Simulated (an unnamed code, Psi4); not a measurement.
# Timings for HgH2: PBE, B2PLYP and more

HgH2 has 3 atoms, and is taken here as neutral and with spin multiplicity 3, which need not be its ground state.

Neighbour distances: Hg–H 1.65 Å. Single points, run with the unnamed code. Settings: def2-TZVP (55 functions); unrestricted; no search from other starts; core potential. Hardware for each run: 4 threads of an Intel Xeon at 2.5 GHz.
- PBE-D4 (started from an earlier run): 3.0 s; energy −154.48123 hartree
- r²SCAN-D4 (started from an earlier run): 3.0 s; energy −154.51553 hartree
- PBE0-D4: 3.6 s; energy −154.43994 hartree

No ratio to PBE-D4 is drawn for r²SCAN-D4 or PBE0-D4, because of different settings or a start from an earlier run.

Another geometry was used too. Neighbour distances: Hg–H 1.73 to 1.74 Å. Single points, run with Psi4 1.11. Settings: def2-TZVP (55 functions); unrestricted; core potential. Each run used 1 thread of an Intel Xeon Platinum 8488C (Sapphire Rapids).
- ωB97M-V: energy −154.33845 hartree, dipole 0.02 D
- B2PLYP (no frozen orbitals; density fitting for correlation): energy −154.24276 hartree

The B2PLYP run was launched with `psi4 --qcschema input.json -n 1 --memory 1600MB`.

Times are wall-clock times, each measured once on a host shared with other jobs, which makes it rough. The times of the unnamed code are those of a development build of December 2026. Results belong to these settings; their convergence is not shown here.
